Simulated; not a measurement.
# The cost of calculations on C9Si

C9Si has 10 atoms, and is taken here as neutral and with spin multiplicity 1. A run at the CCSD(T)/def2-SVP level (144 basis functions) took 54 s, on 4 threads of an Arm Neoverse V1, building on an earlier run. Every run below took under a minute.

Neighbour distances: Si–C 1.82 to 2.27 Å, C–C 1.29 to 1.52 Å. Single points, run with an electronic-structure code. Settings: no search from other starts; started from an earlier run. Each run used 4 threads of an Arm Neoverse V1.

| Method | Basis | Energy (hartree) | Correlation energy (hartree) | HOMO–LUMO gap (eV) | Dipole (D) | Wall time | Notes |
| --- | --- | --- | --- | --- | --- | --- | --- |
| PBE-D4 | def2-TZVP (316 functions) | −631.55524 | – | 1.21 | 2.38 | 6.0 s | also forces |
| r²SCAN-D4 | def2-TZVP (316 functions) | −631.86910 | – | 1.39 | – | 8.5 s |  |
| B3LYP-D4 | def2-TZVP (316 functions) | −632.11542 | – | 2.53 | – | 7.5 s |  |
| PBE0-D4 | def2-TZVP (316 functions) | −631.55548 | – | 2.94 | – | 9.5 s |  |
| B2PLYP | def2-TZVP (316 functions) | −631.67618 | – | – | – | 15 s | 14 frozen orbitals |
| CCSD(T) | def2-SVP (144 functions) | −630.15409 | −1.33181 | – | – | 54 s | 14 frozen orbitals |

No ratio to PBE-D4/def2-TZVP is drawn for the higher levels, since the runs differ in settings.

The CCSD(T)/def2-SVP run was launched with `dft run in.yaml --threads 4 --pin off --events-out ev --progress --plain --max-ram 4787MiB`.

Times are wall-clock times, each measured once on a host shared with other jobs, which makes it rough. The program was a development build of December 2026, and later builds may differ in speed. The results hold for the settings shown, and need not be converged.
